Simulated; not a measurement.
# Li4Br3Cl: results and run times by method

The system is a periodic cell of composition Li4Br3Cl. A run at the r²SCAN level (64 atoms, 1×1×1 shifted k mesh) took 3.7 s, on one NVIDIA GB200 GPU and 8 threads of an Arm Neoverse V2. Every run below took under ten seconds.

Cell: 64 atoms, edges of 10.668 Å, angles of 90°, 18.97 Å³ per atom. Single point with forces, populations and analysis of states, run with an electronic-structure code. Settings: plane waves to 500 eV with PAW; a 1×1×1 shifted k mesh; no spin polarisation; symmetry off. r²SCAN took 3.7 s on one NVIDIA GB200 GPU and 8 threads of an Arm Neoverse V2. Result: gap 6.75 eV, largest force 0.031 eV/Å.

Starting cell: 64 atoms, space group P1, edges of 10.650 Å, angles of 90°, 18.87 Å³ per atom. Relaxation of the atoms and part of the cell, run with an electronic-structure code. Further output: populations. Settings: plane waves to 420 eV with PAW; a 1×1×1 shifted k mesh; no spin polarisation; symmetry off. PBEsol took 5.8 s on one NVIDIA GB200 GPU and 8 threads of an Arm Neoverse V2. Result: relaxed volume 18.97 Å³/atom, gap 5.69 eV.

The r²SCAN run was launched with `dft run in.yaml --threads 8 --pin off --max-ram 118750MiB --runs-dir r --events-out ev --progress --plain --backend cuda --devices 0, --max-vram 170GiB`.

Each time is the wall time of a single run on a shared host, where other jobs can slow it. Other jobs may have used the GPU too. The program was a development build of December 2026, and later builds may differ in speed. Gaps are read on the k mesh, which can miss the band edges. The results hold for the settings shown, and need not be converged.
